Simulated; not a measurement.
# What PBE and RPA@PBE cost for FeSi

FeSi has 2 atoms, and is taken here as neutral and with spin multiplicity 3, which need not be its ground state. A run at the RPA@PBE/def2-SVP level (49 basis functions) needed 19 s, on 1 thread of an AMD EPYC 7R13 (Zen 3). Every run below took under a minute.

Neighbour distances: Fe–Si 2.01 Å. Single points, computed with an electronic-structure code. Settings: def2-SVP (49 functions); unrestricted. Each one ran with 1 thread of an AMD EPYC 7R13 (Zen 3).

| Method | Energy (hartree) | Correlation energy (hartree) | Wall time | Notes |
| --- | --- | --- | --- | --- |
| PBE | −1552.46334 | – | 16 s |  |
| B97M-V | −1552.47232 | – | 53 s |  |
| r²SCAN | −1552.78949 | – | 29 s |  |
| HF | −1550.99712 | – | 6.0 s |  |
| B3LYP | −1552.88265 | – | 8.5 s |  |
| PBE0 | −1552.48117 | – | 13 s |  |
| ωB97M-V | −1552.72741 | – | 46 s |  |
| B2PLYP | −1552.38938 | – | 15 s | 14 frozen orbitals |
| RPA@PBE | −1551.35151 | −0.52407 | 19 s | 14 frozen orbitals |

No ratio to PBE is drawn for the higher levels, because of searches for a lower state. ⟨S²⟩ of the unrestricted determinant reaches 4.44, against 2.00 for a pure spin state.

The RPA@PBE run was launched with `dft run in.yaml --threads 1 --pin off --events-out ev --progress --plain --max-ram 2816MiB --backend cpu`.

Each time is the wall time of a single run on a shared host, where other jobs can slow it. The times of the program are those of a development build of December 2026. Unless noted, its times include a search for a lower state from other starts. The results hold for the settings shown, and need not be converged.
